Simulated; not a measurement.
Timings for CH2FO: HF and r²SCAN

CH2FO has 5 atoms, and is taken here with a charge of +1 and with spin multiplicity 1. A run at the r²SCAN-D4/def2-SVP level (52 basis functions) needed 2.2 s, on 1 thread of an Intel Xeon at 2.5 GHz (Skylake/Cascade Lake). Every run below took under ten seconds.

Neighbour distances: O–F 1.39 Å, C–F 1.43 Å, C–O 1.35 Å, C–H 1.10 to 1.11 Å. Single points, computed with an electronic-structure code. Hardware for each run: 1 thread of an Intel Xeon at 2.5 GHz (Skylake/Cascade Lake).

Method     Basis                    Energy (hartree)  Wall time  Notes
r²SCAN-D4  def2-SVP (52 functions)  −213.52343        2.2 s      no search from other starts
HF         STO-3G (17 functions)    −210.03301        0.40 s

No ratio is drawn from the two times, since the runs differ in settings.

The r²SCAN-D4/def2-SVP run was launched with:
    dft run input.yaml --threads 1 --pin off --max-ram 2610MiB --events-out events.jsonl --progress --plain --runs-dir runs

Times are wall-clock times, each measured once on a host shared with other jobs, which makes it rough. The times of the program are those of a development build of December 2026. Unless noted, its times include a search for a lower state from other starts. The results hold for the settings shown, and need not be converged.
